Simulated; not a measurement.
# C2H8AlNO2 at 8 levels of theory: results, times and hardware

C2H8AlNO2 has 14 atoms, and is taken here with a charge of +1 and with spin multiplicity 2. A run at the CCSD(T)/def2-TZVPP level (309 basis functions) took 16 s, on one NVIDIA H100 GPU and 2 threads of an AMD EPYC 7R13 (Zen 3). Every run below took under a minute.

Neighbour distances include: Al–O 1.68 Å, Al–N 1.76 Å, C–O 1.39 Å, N–H 1.01 Å. Single points, computed with an electronic-structure code. Settings: unrestricted. Each one ran with one NVIDIA H100 GPU and 2 threads of an AMD EPYC 7R13 (Zen 3).

| Method | Basis | Energy (hartree) | Correlation energy (hartree) | Wall time | Notes |
| --- | --- | --- | --- | --- | --- |
| PBE-D4 | def2-TZVPP (309 functions) | −528.12156 | – | 8.0 s |  |
| r²SCAN-D4 | def2-TZVPP (309 functions) | −528.41003 | – | 9.5 s |  |
| B3LYP-D4 | def2-TZVPP (309 functions) | −528.62436 | – | 7.0 s |  |
| PBE0-D4 | def2-TZVPP (309 functions) | −528.14138 | – | 4.8 s |  |
| ωB97M-V | def2-TZVPP (309 functions) | −528.43369 | – | 7.5 s |  |
| B2PLYP | def2-TZVPP (309 functions) | −528.23805 | – | 4.4 s | 10 frozen orbitals |
| MP2 | def2-QZVPP (595 functions) | −527.60462 | −1.13139 | 7.0 s | 10 frozen orbitals |
| CCSD(T) | def2-TZVPP (309 functions) | −527.59116 | −1.13937 | 16 s | 10 frozen orbitals |

No ratio to PBE-D4/def2-TZVPP is drawn for the higher levels, because of different settings or searches for a lower state.

The CCSD(T)/def2-TZVPP run was launched with `dft run in.yaml --threads 2 --pin off --events-out ev --progress --plain --max-ram 31744MiB --backend cuda --devices 0, --max-vram 18GiB`.

Times are wall-clock times, each measured once on a shared host, where other jobs can slow it. Other jobs may have used the GPU too. The program was a development build of December 2026, and later builds may differ in speed. Unless noted, its times include a search for a lower state from other starts. The results hold for the settings shown, and need not be converged.
